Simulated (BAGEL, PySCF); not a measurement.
# Timings for C2HClFO: HF, CCSD(T) and more

C2HClFO (SMILES [O+]#CC(F)Cl) has 6 atoms, and is taken here with a charge of +1 and with spin multiplicity 1. A run at the CCSD(T)/6-31+G** level (104 basis functions) needed 85 s in PySCF, on 1 thread of an Arm Neoverse V1. Every run below took under five minutes.

Neighbour distances include: C–Cl 1.86 Å, C–F 1.32 Å, C–O 1.12 Å, C–C 1.43 Å. Single points, computed with BAGEL 1.2.2. Settings: cc-pVDZ (79 functions); density fitting with qzvpp-jkfit. Each run used 1 thread of an Arm Neoverse N1.

| Method | Energy (hartree) | HOMO–LUMO gap (eV) | Wall time |
| --- | --- | --- | --- |
| HF | −709.76643 | 14.26 | 2.2 s |
| B3LYP | −711.72413 | 5.89 | 10 s |
| PBE0 | −711.30089 | 6.44 | 11 s |

No ratio to HF is drawn for B3LYP or PBE0, because of a very short run.

Another geometry was used too. Neighbour distances include: C–Cl 1.73 Å, C–F 1.31 Å, C–O 1.09 Å, C–C 1.56 Å. Single point, computed with PySCF 2.14.0. Settings: 6-31+G** (104 functions); Cartesian functions. CCSD(T) (9 frozen orbitals) took 85 s on 1 thread of an Arm Neoverse V1. Result: energy −710.52720 hartree, correlation energy −0.77015 hartree.

The CCSD(T)/6-31+G** run was launched with `OMP_NUM_THREADS=1 python input.py`.

Each time is the wall time of a single run on a host shared with other jobs, which makes it rough. Results belong to these settings; their convergence is not shown here.
